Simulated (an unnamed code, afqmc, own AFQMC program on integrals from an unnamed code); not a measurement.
# What PBE and RPA@PBE cost for AlSi

AlSi has 2 atoms, and is taken here with a charge of +1 and with spin multiplicity 1. A run at the RPA@PBE/cc-pVTZ level (68 basis functions) took 21 s in the unnamed code, on 1 thread of an AMD EPYC 7B13 (Zen 3).

Neighbour distances: Al–Si 2.40 Å. Single points, computed with the unnamed code.

| Method | Basis | Energy (hartree) | Correlation energy (hartree) | Wall time | Hardware | Notes |
| --- | --- | --- | --- | --- | --- | --- |
| PBE | cc-pVTZ (68 functions) | −531.26729 | – | 12 s | 1 thread, AMD EPYC 7B13 (Zen 3) | unrestricted |
| r²SCAN | cc-pVTZ (68 functions) | −531.48881 | – | 29 s | 1 thread, AMD EPYC 7B13 (Zen 3) | unrestricted; also forces |
| HF | cc-pVTZ (68 functions) | −530.53204 | – | 8.0 s | 1 thread, AMD EPYC 7B13 (Zen 3) | unrestricted |
| B3LYP | cc-pVTZ (68 functions) | −531.58682 | – | 17 s | 1 thread, AMD EPYC 7B13 (Zen 3) | unrestricted |
| PBE0 | cc-pVTZ (68 functions) | −531.30984 | – | 16 s | 1 thread, AMD EPYC 7B13 (Zen 3) | unrestricted; also forces |
| r²SCANh | cc-pVTZ (68 functions) | −531.48445 | – | 40 s | 1 thread, AMD EPYC 7B13 (Zen 3) | unrestricted |
| B2PLYP | cc-pVTZ (68 functions) | −531.31117 | – | 17 s | 1 thread, AMD EPYC 7B13 (Zen 3) | 10 frozen orbitals; unrestricted |
| MP2 | cc-pVDZ (36 functions) | −530.56190 | −0.09581 | 0.69 s | 1 thread, Arm Neoverse V2 | 10 frozen orbitals |
| RPA@PBE | cc-pVTZ (68 functions) | −530.74936 | −0.25422 | 21 s | 1 thread, AMD EPYC 7B13 (Zen 3) | 10 frozen orbitals; unrestricted |

No ratio to PBE/cc-pVTZ is drawn for the higher levels, because of different hardware or settings or searches for a lower state. ⟨S²⟩ of the unrestricted determinant reaches 1.14, against 0.00 for a pure spin state.

The geometry is the same as above. Single point, computed with afqmc (an in-house AFQMC program). Settings: 6-31G (26 functions); 6 correlated electrons; integrals made beforehand. AFQMC/CISD (phaseless, with the CISD trial state; statistical error 0.15 millihartree) result: energy −530.50750 hartree.

The RPA@PBE/cc-pVTZ run was launched with `dft run in.yaml --threads 1 --pin off --events-out ev --progress --plain --max-ram 2393MiB`.

Times are wall-clock times, each measured once on a host shared with other jobs, which makes it rough. The times of the unnamed code are those of a development build of December 2026. Unless noted, its times include a search for a lower state from other starts. The results hold for the settings shown, and need not be converged.
